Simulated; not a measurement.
# What r²SCAN and PBE0 cost for CH3FO

CH3FO (SMILES OCF) has 6 atoms, and is taken here as neutral and with spin multiplicity 3, which need not be its ground state. A run at the PBE0/def2-TZVPD level (144 basis functions) needed 3.6 s, on 2 threads of an Arm Neoverse V1.

Neighbour distances: C–F 1.38 Å, C–O 1.37 Å, O–H 0.96 Å, C–H 1.09 to 1.10 Å. Single point, run with an electronic-structure code. Settings: def2-TZVPD (144 functions); unrestricted. PBE0 took 3.6 s on 2 threads of an Arm Neoverse V1. Result: energy −214.56401 hartree.

Another geometry was used too. Neighbour distances: C–F 1.35 Å, C–O 1.39 Å, O–H 0.96 Å, C–H 1.10 Å. Single point, computed with an electronic-structure code. Settings: def2-SVP (57 functions); unrestricted; no search from other starts. r²SCAN-D4 took 1.2 s on 2 threads of an Arm Neoverse V1. Result: energy −214.41669 hartree.

The PBE0/def2-TZVPD run was launched with `dft run input.yaml --threads 2 --pin off --max-ram 4350MiB --events-out events.jsonl --progress --plain --runs-dir runs`.

Times are wall-clock times, each measured once on a shared host, where other jobs can slow it. The program was a development build of December 2026, and later builds may differ in speed. Unless noted, its times include a search for a lower state from other starts. The results hold for the settings shown, and need not be converged.
